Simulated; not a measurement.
# What PBEsol and r²SCAN cost for RbMgH3

The system is a crystal of composition RbMgH3. A relaxation of cell and atoms at the r²SCAN+rVV10 level (10 atoms, 6×6×6 k mesh) finished in 14 s, on 4 threads of an Arm Neoverse V1. Every run below took under a minute.

Starting cell: 10 atoms, space group Pm-3m, edges of 5.756 Å, angles of 60°, 13.48 Å³ per atom. Relaxation of cell and atoms, run with an electronic-structure code. Settings: plane waves to 500 eV with PAW; a 6×6×6 k mesh; no spin polarisation. r²SCAN+rVV10 took 14 s on 4 threads of an Arm Neoverse V1. Result: relaxed volume 13.57 Å³/atom, gap 2.91 eV.

Starting cell: 10 atoms, space group Fm-3m, edges of 6.518 Å, angles of 60°, 19.58 Å³ per atom. Relaxation of cell and atoms, computed with an electronic-structure code. Settings: plane waves to 420 eV with PAW; a 4×4×4 k mesh; no spin polarisation. PBEsol took 4.6 s on 4 threads of an Arm Neoverse V1. Result: relaxed volume 13.48 Å³/atom, gap 2.11 eV.

The r²SCAN+rVV10 run was launched with `dft run input.yaml --threads 4 --pin off --max-ram 4608MiB --backend cpu --events-out ev --progress --plain --runs-dir out`.

Times are wall-clock times, each measured once on a shared host, where other jobs can slow it. The times of the program are those of a development build of December 2026. Gaps are read on the k mesh, which can miss the band edges. Results belong to these settings; their convergence is not shown here.
